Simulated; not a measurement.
# The cost of calculations on CoB26As27

The system is a supercell of composition CoB26As27 with a charge of −1 per cell. A run at the r²SCAN level (54 atoms, 2×2×2 k mesh) finished in 2.6 min, on 4 threads of an Arm Neoverse V1. Every run below took under five minutes.

Starting cell: 54 atoms, edges of 10.134 Å, angles of 60°, 13.63 Å³ per atom. Relaxation of the atoms, run with an electronic-structure code. Further output: populations and field gradients. Settings: plane waves to 420 eV with PAW; a 2×2×2 k mesh; spin-polarised. PBE took 3.4 min on 4 threads of an Arm Neoverse V1. Result: no gap, net moment 1.25 μB.

Cell: 54 atoms, edges of 10.134 Å, angles of 60°, 13.63 Å³ per atom. Its atoms' positions may differ from those above. Single point with forces, stress, populations and field gradients, computed with an electronic-structure code. Settings: plane waves to 500 eV with PAW; a 2×2×2 k mesh; spin-polarised. r²SCAN took 2.6 min on 4 threads of an Arm Neoverse V1. Result: gap 0.13 eV, largest force 0.439 eV/Å, net moment 3.00 μB.

The r²SCAN run was launched with `dft run input.yaml --threads 4 --pin off --max-ram 10240MiB --backend cpu --events-out ev --progress --plain --runs-dir out`.

Each time is the wall time of a single run on a host shared with other jobs, which makes it rough. The times of the program are those of a development build of December 2026. With spin, its times can include a search for a lower state. Gaps lie between the cell's highest filled and lowest empty level on the k mesh. Results belong to these settings; their convergence is not shown here.
